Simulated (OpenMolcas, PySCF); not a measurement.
Timings for H3O: PBE, CCSDT and more

H3O has 4 atoms, and is taken here with a charge of +2 and with spin multiplicity 2. A run at the CCSDT/6-31G level (15 basis functions) took 1.1 s in PySCF, on 1 thread of an Arm Neoverse V2.

Neighbour distances: O–H 0.98 Å. Single points, computed with PySCF 2.14.0. Settings: 6-31G (15 functions); unrestricted. Each one ran with 1 thread of an Arm Neoverse V2.

Method   Energy (hartree)  Correlation energy (hartree)  Wall time  Notes
PBE      −75.67974         –                             1.8 s
SVWN5    −75.18833         –                             1.3 s
r²SCAN   −75.72688         –                             2.8 s
B3LYP    −75.76375         –                             2.0 s
M06-2X   −75.72830         –                             3.3 s
PBE0     −75.68509         –                             1.8 s
B2PLYP   −75.67936         –                             2.0 s      1 frozen orbital
MP2      −75.50829         −0.09086                      0.58 s     1 frozen orbital
CISD     −75.51795         −0.10052                      0.60 s     1 frozen orbital
CCSD(T)  −75.52130         −0.10388                      0.62 s     1 frozen orbital
CCSDT    −75.52144         −0.10401                      1.1 s      1 frozen orbital

No ratio to PBE is drawn for the higher levels, because of a very short run. CCSDT lies 0.14 millihartree below CCSD(T).

The geometry is the same as above. Single points, computed with OpenMolcas 26.06. Settings: STO-3G (8 functions). Each one ran with 1 thread of an Arm Neoverse V1.

Method   Energy (hartree)  Notes
PBE      −74.71990         unrestricted
r²SCAN   −74.78181         unrestricted
HF       −74.50894         unrestricted
B3LYP    −74.80340         unrestricted
CCSD(T)  −74.55404         1 frozen orbital; restricted open-shell

The CCSDT/6-31G run was launched with:
    OMP_NUM_THREADS=1 python job.py

Times are wall-clock times, each measured once on a shared host, where other jobs can slow it. Results belong to these settings; their convergence is not shown here.
